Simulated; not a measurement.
# How long does HSE06 take for HfSi32C31?

The system is a supercell of composition HfSi32C31. A run at the HSE06 level (64 atoms, 1×1×1 shifted k mesh) finished in 15 s, on one NVIDIA GB300 GPU and 8 threads of an Arm Neoverse V2.

Cell: 64 atoms, edges of 8.714 Å, angles of 90°, 10.34 Å³ per atom. Single point with forces, populations and analysis of states, run with an electronic-structure code. Settings: plane waves to 420 eV with PAW; a 1×1×1 shifted k mesh; no spin polarisation; symmetry off. HSE06 took 15 s on one NVIDIA GB300 GPU and 8 threads of an Arm Neoverse V2. Result: largest force 0.250 eV/Å.

At one k point in this cell, the results of HSE06 may be off.

Starting cell: 64 atoms, edges of 8.714 Å, angles of 90°, 10.34 Å³ per atom. Its atoms' positions may differ from those above. Relaxation of the atoms, computed with an electronic-structure code. Further output: populations. Settings: plane waves to 420 eV with PAW; a 1×1×1 shifted k mesh; no spin polarisation; symmetry off. PBEsol took 9.6 s on one NVIDIA GB300 GPU and 8 threads of an Arm Neoverse V2. Result: gap 1.27 eV.

Each time is the wall time of a single run on a shared host, where other jobs can slow it. Other jobs may have used the GPU too. The times of the program are those of a development build of December 2026. Gaps lie between the cell's highest filled and lowest empty level on the k mesh. The 1×1×1 mesh is coarse, and a denser one would cost more. Results belong to these settings; their convergence is not shown here.
